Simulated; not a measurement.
# How long does CCSD(T) take for AlSi2H6O2Cl?

AlSi2H6O2Cl (SMILES [SiH3]O[SiH2][O][AlH][Cl]) has 12 atoms, and is taken here as neutral and with spin multiplicity 1. A run at the CCSD(T)/def2-SVP level (130 basis functions) needed 27 s, on 2 threads of an Arm Neoverse V1. Every run below took under a minute.

Neighbour distances include: Al–Cl 2.11 Å, Si–O 1.64 to 1.68 Å, Al–O 1.72 Å, Si–H 1.48 to 1.53 Å. Single points, run with an electronic-structure code. Each one ran with 2 threads of an Arm Neoverse V1.
- MP2 (def2-TZVPP, 314 functions; 22 frozen orbitals): 20 s; energy −1433.88199 hartree, correlation energy −0.98022 hartree
- CCSD(T) (def2-SVP, 130 functions; 22 frozen orbitals): 27 s; energy −1433.07809 hartree, correlation energy −0.83133 hartree

No ratio is drawn from the two times, since the runs differ in settings.

Another geometry was used too. Neighbour distances include: Al–Cl 2.02 Å, Si–O 1.61 to 1.64 Å, Al–O 1.68 Å, Si–H 1.45 to 1.51 Å. Single point, run with an electronic-structure code. Settings: def2-SVP (130 functions); no search from other starts. r²SCAN-D4 took 4.2 s on 2 threads of an Arm Neoverse V1. Result: energy −1435.20477 hartree, HOMO–LUMO gap 6.22 eV.

The CCSD(T)/def2-SVP run was launched with `dft run input.yaml --threads 2 --pin off --max-ram 6090MiB --events-out events.jsonl --progress --plain --runs-dir runs`.

Times are wall-clock times, each measured once on a host shared with other jobs, which makes it rough. The times of the program are those of a development build of December 2026. Unless noted, its times include a search for a lower state from other starts. Results belong to these settings; their convergence is not shown here.
